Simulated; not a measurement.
# C2H3FSn: results and run times by method

C2H3FSn (SMILES F[C]1=[CH][SnH2]1) has 7 atoms, and is taken here as neutral and with spin multiplicity 1. A run at the CCSD(T)/def2-TZVPP level (185 basis functions) finished in 78 s, on 2 threads of an Arm Neoverse V2. Every run below took under five minutes.

Neighbour distances include: Sn–C 2.08 to 2.12 Å, C–F 1.33 Å, C–C 1.32 Å, Sn–H 1.70 Å. Single points, run with an electronic-structure code. Settings: core potential. Hardware for each run: 2 threads of an Arm Neoverse V2.

| Method | Basis | Energy (hartree) | Correlation energy (hartree) | HOMO–LUMO gap (eV) | Dipole (D) | Wall time | Notes |
| --- | --- | --- | --- | --- | --- | --- | --- |
| BLYP-D4 | def2-TZVPP (185 functions) | −392.02997 | – | 4.32 | – | 1.9 s |  |
| revPBE-D4 | def2-TZVPP (185 functions) | −392.12091 | – | 4.39 | – | 1.8 s |  |
| B97M-V | def2-TZVPP (185 functions) | −392.08272 | – | 4.70 | – | 8.0 s |  |
| r²SCAN-D4 | def2-TZVPP (185 functions) | −392.10464 | – | 4.81 | 1.79 | 4.2 s | also forces |
| HSE06-D4 | def2-TZVPP (185 functions) | −391.91904 | – | 5.43 | – | 2.6 s |  |
| PBE0-D4 | def2-TZVPP (185 functions) | −391.92927 | – | 6.19 | – | 2.4 s |  |
| r²SCANh-D4 | def2-TZVPP (185 functions) | −392.08206 | – | 5.48 | – | 4.2 s |  |
| B2PLYP | def2-TZVPP (185 functions) | −391.77652 | – | – | – | 4.7 s | 7 frozen orbitals |
| MP2 | def2-QZVPP (343 functions) | −391.36642 | −1.14669 | – | – | 13 s | 7 frozen orbitals |
| RPA@PBE | def2-TZVPP (185 functions) | −391.50166 | −1.34991 | – | – | 5.5 s | 7 frozen orbitals |
| CCSD(T) | def2-TZVPP (185 functions) | −391.14748 | −0.93726 | – | – | 78 s | 7 frozen orbitals |

On like hardware and at like settings, B2PLYP/def2-TZVPP took about 2.5 times as long as BLYP-D4/def2-TZVPP, RPA@PBE/def2-TZVPP about 2.9 times and CCSD(T)/def2-TZVPP about 41 times. No ratio to BLYP-D4/def2-TZVPP is drawn for r²SCAN-D4/def2-TZVPP or MP2/def2-QZVPP, since the runs differ in settings.

The CCSD(T)/def2-TZVPP run was launched with `dft run in.yaml --threads 2 --pin off --events-out ev --progress --plain --max-ram 4352MiB`.

Each time is the wall time of a single run on a shared host, where other jobs can slow it. The program was a development build of December 2026, and later builds may differ in speed. Unless noted, its times include a search for a lower state from other starts. The results hold for the settings shown, and need not be converged.
